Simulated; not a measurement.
# What PBE and CCSD(T) cost for C5H4

C5H4 (SMILES C#CC#CC) has 9 atoms, and is taken here as neutral and with spin multiplicity 1. A run at the CCSD(T)/def2-TZVPP level (211 basis functions) finished in 51 s, on 2 threads of an Intel Xeon Platinum 8375C (Ice Lake). Every run below took under five minutes.

Neighbour distances: C–C 1.21 to 1.44 Å, C–H 1.06 to 1.09 Å. Single points, run with an electronic-structure code. Each run used 2 threads of an Intel Xeon Platinum 8375C (Ice Lake).

| Method | Basis | Energy (hartree) | Correlation energy (hartree) | HOMO–LUMO gap (eV) | Dipole (D) | Wall time | Notes |
| --- | --- | --- | --- | --- | --- | --- | --- |
| LDA | def2-TZVPP (211 functions) | −191.08069 | – | 4.68 | – | 1.5 s |  |
| BLYP-D4 | def2-TZVPP (211 functions) | −192.82625 | – | 4.70 | – | 1.9 s |  |
| B97M-V | def2-TZVPP (211 functions) | −192.89079 | – | 5.19 | – | 7.0 s |  |
| r²SCAN-D4 | def2-TZVPP (211 functions) | −192.76302 | – | 5.10 | 1.44 | 3.3 s | also forces |
| HSE06-D4 | def2-TZVPP (211 functions) | −192.63087 | – | 5.96 | – | 3.3 s |  |
| PBE0-D4 | def2-TZVPP (211 functions) | −192.64208 | – | 6.72 | – | 2.8 s |  |
| r²SCANh-D4 | def2-TZVPP (211 functions) | −192.75181 | – | 5.84 | – | 4.5 s |  |
| PBE-QIDH | def2-TZVPP (211 functions) | −192.60181 | – | – | – | 5.5 s | 5 frozen orbitals |
| MP2 | def2-QZVPP (405 functions) | −192.44406 | −0.81944 | – | – | 17 s | 5 frozen orbitals |
| RPA@PBE | def2-TZVPP (211 functions) | −192.79747 | −1.22603 | – | – | 3.9 s | 5 frozen orbitals |
| CCSD(T) | def2-TZVPP (211 functions) | −192.44816 | −0.83131 | – | – | 51 s | 5 frozen orbitals |

On like hardware and at like settings, PBE-QIDH/def2-TZVPP took about 3.7 times as long as LDA/def2-TZVPP, RPA@PBE/def2-TZVPP about 2.6 times and CCSD(T)/def2-TZVPP about 34 times. No ratio to LDA/def2-TZVPP is drawn for r²SCAN-D4/def2-TZVPP or MP2/def2-QZVPP, since the runs differ in settings.

Neighbour distances at the start: C–C 1.23 to 1.45 Å, C–H 1.08 to 1.11 Å. Geometry optimisations, run with an electronic-structure code.

| Method | Basis | Energy (hartree) | Dipole (D) | Wall time | Hardware | Notes |
| --- | --- | --- | --- | --- | --- | --- |
| PBE-D4 | def2-SVP (90 functions) | −192.42145 | 1.37 | 7.2 s | 4 threads, Intel Xeon at 2.5 GHz (Skylake/Cascade Lake) |  |
| r²SCAN-D4 | def2-TZVPP (211 functions) | −192.76316 | 1.46 | 15 s | 4 threads, Intel Xeon at 2.7 GHz |  |
| B3LYP-D4 | def2-TZVPP (211 functions) | −192.90016 | 1.34 | 19 s | 4 threads, Intel Xeon at 2.7 GHz |  |
| B2PLYP | def2-TZVPP (211 functions) | −192.71407 | – | 67 s | 4 threads, Intel Xeon at 2.7 GHz | 5 frozen orbitals |

No ratio to PBE-D4/def2-SVP is drawn for r²SCAN-D4/def2-TZVPP, B3LYP-D4/def2-TZVPP or B2PLYP/def2-TZVPP, since the runs differ in hardware and settings.

The CCSD(T)/def2-TZVPP run was launched with `dft run in.yaml --threads 2 --pin off --events-out ev --progress --plain --max-ram 4352MiB`.

Each time is the wall time of a single run on a shared host, where other jobs can slow it. The times of the program are those of a development build of December 2026. Unless noted, its times include a search for a lower state from other starts. The results hold for the settings shown, and need not be converged.
